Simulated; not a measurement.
# Timings for CHCuFGaO: r²SCAN, CCSD(T) and more

CHCuFGaO has 6 atoms, and is taken here as neutral and with spin multiplicity 1. A run at the CCSD(T)/def2-SVP level (110 basis functions) needed 26 s, on 2 threads of an Arm Neoverse V1.

Neighbour distances include: Cu–Ga 2.76 Å, Ga–F 1.95 Å, Cu–F 1.97 Å, Cu–C 1.78 Å. Single points, computed with an electronic-structure code. Hardware for each run: 2 threads of an Arm Neoverse V1.

| Method | Basis | Energy (hartree) | Correlation energy (hartree) | HOMO–LUMO gap (eV) | Dipole (D) | Wall time | Notes |
| --- | --- | --- | --- | --- | --- | --- | --- |
| PBE0 | def2-TZVPD (228 functions) | −3778.58871 | – | 4.11 | 1.14 | 12 s | also forces |
| MP2 | def2-TZVPP (219 functions) | −3776.81439 | −1.74993 | – | – | 7.5 s | 17 frozen orbitals |
| CCSD(T) | def2-SVP (110 functions) | −3775.44161 | −1.12019 | – | – | 26 s | 17 frozen orbitals |

No ratio to PBE0/def2-TZVPD is drawn for MP2/def2-TZVPP or CCSD(T)/def2-SVP, since the runs differ in settings.

Another geometry was used too. Neighbour distances include: Cu–Ga 2.79 Å, Ga–F 2.01 Å, Cu–F 1.93 Å, Cu–C 2.19 Å. Single point, run with an electronic-structure code. Settings: def2-SVP (110 functions); no search from other starts. r²SCAN-D4 took 2.7 s on 2 threads of an Arm Neoverse V1. Result: energy −3778.40810 hartree.

The CCSD(T)/def2-SVP run was launched with `dft run input.yaml --threads 2 --pin off --max-ram 4350MiB --events-out events.jsonl --progress --plain --runs-dir runs`.

Times are wall-clock times, each measured once on a shared host, where other jobs can slow it. The times of the program are those of a development build of December 2026. Unless noted, its times include a search for a lower state from other starts. Results belong to these settings; their convergence is not shown here.
